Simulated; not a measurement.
# What HF and r²SCAN cost for AlBSi2H5F

AlBSi2H5F has 10 atoms, and is taken here as neutral and with spin multiplicity 1. A run at the r²SCAN-D4/def2-SVP level (107 basis functions) needed 1.0 s, on 2 threads of an Intel Xeon 6975P-C (Granite Rapids). Every run below took under ten seconds.

Neighbour distances include: Si–Si 2.24 Å, Al–Si 2.50 Å, Al–F 1.67 Å, B–Si 1.91 Å. Single points, computed with an electronic-structure code. Hardware for each run: 2 threads of an Intel Xeon 6975P-C (Granite Rapids).

| Method | Basis | Energy (hartree) | HOMO–LUMO gap (eV) | Wall time | Notes |
| --- | --- | --- | --- | --- | --- |
| r²SCAN-D4 | def2-SVP (107 functions) | −948.53671 | 1.18 | 1.0 s | no search from other starts |
| HF | STO-3G (42 functions) | −935.38251 | – | 0.16 s |  |

No ratio is drawn from the two times, since the runs differ in settings.

The r²SCAN-D4/def2-SVP run was launched with `dft run input.yaml --threads 2 --pin off --max-ram 4350MiB --events-out events.jsonl --progress --plain --runs-dir runs`.

Each time is the wall time of a single run on a host shared with other jobs, which makes it rough. The program was a development build of December 2026, and later builds may differ in speed. Unless noted, its times include a search for a lower state from other starts. The results hold for the settings shown, and need not be converged.
